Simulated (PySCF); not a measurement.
# The cost of calculations on C2H14GeN2Si2

C2H14GeN2Si2 (SMILES C[N](C)[GeH2][N]([SiH3])[SiH3]) has 21 atoms, and is taken here as neutral and with spin multiplicity 1. An NMR calculation at the B3LYP/pcSseg-1 level (227 basis functions) finished in 81 s in PySCF, on 1 thread of an Arm Neoverse N1. Every run below took under five minutes.

Neighbour distances include: Ge–N 1.83 to 1.87 Å, Si–N 1.75 Å, C–N 1.44 Å, Ge–H 1.54 Å. NMR calculations, computed with PySCF 2.14.0 (with in-house routines). Settings: pcSseg-1 (227 functions); density fitting. Hardware for each run: 1 thread of an Arm Neoverse N1.

| Method | Mean C shielding (ppm) | Mean H shielding (ppm) | HOMO–LUMO gap (eV) | Wall time | Notes |
| --- | --- | --- | --- | --- | --- |
| B3LYP | 137.1 | 27.52 | 5.94 | 81 s |  |
| PBE0 | 143.4 | 27.35 | 6.27 | 85 s | continuum solvent, dichloromethane |

No cost ratio is given, since the runs differ in settings.

Times are wall-clock times, each measured once on a host shared with other jobs, which makes it rough. The results hold for the settings shown, and need not be converged.
